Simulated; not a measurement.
C2H7BGe at 2 levels of theory: results, times and hardware

C2H7BGe has 11 atoms, and is taken here as neutral and with spin multiplicity 1. A run at the r²SCAN-D4/def2-SVP level (109 basis functions) finished in 4.5 s, on 2 threads of an AMD EPYC (Zen 3). Every run below took under ten seconds.

Neighbour distances include: Ge–C 2.33 Å, B–Ge 2.18 Å, C–C 1.35 Å, B–C 1.57 Å. Single points, computed with an electronic-structure code. Each one ran with 2 threads of an AMD EPYC (Zen 3).

Method     Basis                     Energy (hartree)  Wall time  Notes
r²SCAN-D4  def2-SVP (109 functions)  −2181.79268       4.5 s      no search from other starts
HF         STO-3G (40 functions)     −2154.90315       0.77 s

No cost ratio is given, since the runs differ in settings.

The r²SCAN-D4/def2-SVP run was launched with:
    dft run input.yaml --threads 2 --pin off --max-ram 4350MiB --events-out events.jsonl --progress --plain --runs-dir runs

Times are wall-clock times, each measured once on a shared host, where other jobs can slow it. The times of the program are those of a development build of December 2026. Unless noted, its times include a search for a lower state from other starts. The results hold for the settings shown, and need not be converged.
